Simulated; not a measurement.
# MgPd5: results and run times by method

The system is a crystal of composition MgPd5. A relaxation of cell and atoms at the r²SCAN level (6 atoms, 9×9×8 k mesh) took 5.4 min, on 1 thread of an Arm Neoverse V2. Every run below took under ten minutes.

Starting cell: 6 atoms, space group P-62m, edges of 4.827, 4.827 and 4.511 Å, angles of 90°, 90° and 120°, 15.17 Å³ per atom. Relaxations of cell and atoms, run with an electronic-structure code. Settings: no spin polarisation.
- PBE (plane waves to 420 eV with PAW; 12×12×8 mesh; also fields on a grid): 5.6 min on 1 thread of an Arm Neoverse V1; relaxed volume 15.56 Å³/atom, no gap
- r²SCAN (plane waves to 500 eV with PAW; 9×9×8 mesh): 5.4 min on 1 thread of an Arm Neoverse V2; relaxed volume 15.13 Å³/atom, no gap

No cost ratio is given, since the runs differ in hardware and settings.

The r²SCAN run was launched with `dft run input.yaml --threads 1 --pin off --max-ram 2560MiB --backend cpu --events-out ev --progress --plain --runs-dir out`.

Each time is the wall time of a single run on a host shared with other jobs, which makes it rough. The times of the program are those of a development build of December 2026. Results belong to these settings; their convergence is not shown here.
